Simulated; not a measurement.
AgPF4: results and run times by method

AgPF4 has 6 atoms, and is taken here as neutral and with spin multiplicity 1. A run at the CCSD(T)/def2-TZVPP level (222 basis functions) needed 6.7 min, on 4 threads of an Arm Neoverse V1. Every run below took under ten minutes.

Neighbour distances: Ag–P 2.38 Å, P–F 1.56 to 1.64 Å. Single points, run with an electronic-structure code. Settings: core potential. Each run used 4 threads of an Arm Neoverse V1.

Method        Basis                       Energy (hartree)  Correlation energy (hartree)  HOMO–LUMO gap (eV)  Dipole (D)  Wall time  Notes
BLYP-D4       def2-TZVPP (222 functions)  −888.00733        –                             2.51                –           2.4 s
revPBE-D4     def2-TZVPP (222 functions)  −887.91818        –                             2.60                –           2.2 s
B97M-V        def2-TZVPP (222 functions)  −887.80816        –                             2.79                –           8.5 s
r²SCAN-D4     def2-TZVPP (222 functions)  −887.92266        –                             3.00                5.21        5.5 s      also forces
CAM-B3LYP-D4  def2-TZVPP (222 functions)  −887.94849        –                             6.53                –           4.0 s
HSE06-D4      def2-TZVPP (222 functions)  −887.52108        –                             3.70                –           3.6 s
PBE0-D4       def2-TZVPP (222 functions)  −887.54423        –                             4.46                –           3.1 s
B2PLYP        def2-TZVPP (222 functions)  −887.63761        –                             –                   –           6.5 s      9 frozen orbitals
MP2           def2-QZVPP (386 functions)  −886.99218        −2.02785                      –                   –           21 s       9 frozen orbitals
RPA@PBE       def2-TZVPP (222 functions)  −887.44181        −2.61624                      –                   –           6.5 s      9 frozen orbitals
CCSD(T)       def2-TZVPP (222 functions)  −886.78804        −1.85545                      –                   –           6.7 min    9 frozen orbitals

With matching settings and hardware, B2PLYP/def2-TZVPP took about 2.7 times as long as BLYP-D4/def2-TZVPP, RPA@PBE/def2-TZVPP about 2.7 times and CCSD(T)/def2-TZVPP about 170 times. No ratio to BLYP-D4/def2-TZVPP is drawn for r²SCAN-D4/def2-TZVPP or MP2/def2-QZVPP, since the runs differ in settings.

The CCSD(T)/def2-TZVPP run was launched with:
    dft run in.yaml --threads 4 --pin off --events-out ev --progress --plain --max-ram 10444MiB

Times are wall-clock times, each measured once on a shared host, where other jobs can slow it. The times of the program are those of a development build of December 2026. Unless noted, its times include a search for a lower state from other starts. The results hold for the settings shown, and need not be converged.
